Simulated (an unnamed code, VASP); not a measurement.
# The cost of calculations on PbSnO2

The system is a crystal of composition PbSnO2. A relaxation of cell and atoms at the r²SCAN+rVV10 level (4 atoms, 8×8×8 k mesh) took 51 s in the unnamed code, on 2 threads of an Arm Neoverse V2.

Starting cell: 4 atoms, space group R-3m, edges of 7.521 Å, angles of 25.7°, 17.65 Å³ per atom. Relaxation of cell and atoms, computed with the unnamed code. Settings: plane waves to 500 eV with PAW; an 8×8×8 k mesh; no spin polarisation. r²SCAN+rVV10 took 51 s on 2 threads of an Arm Neoverse V2. Result: relaxed volume 17.58 Å³/atom, no gap.

Starting cell: 4 atoms, space group R-3m, edges of 7.615 Å, angles of 25.9°, 18.52 Å³ per atom. Relaxation of cell and atoms, computed with VASP 6.6.1. Settings: plane waves to 600 eV with PAW (O, Pb_d, Sn_d); a 12×12×12 k mesh; no spin polarisation; PBE, with 1 MPI rank on an Intel Xeon. Result: relaxed volume 18.46 Å³/atom, no gap.

The r²SCAN+rVV10 run was launched with `dft run input.yaml --threads 2 --pin off --max-ram 2211MiB --backend cpu --events-out ev --progress --plain --runs-dir out`.

Times are wall-clock times, each measured once on a host shared with other jobs, which makes it rough. The unnamed code was a development build of December 2026, and later builds may differ in speed. Results belong to these settings; their convergence is not shown here.
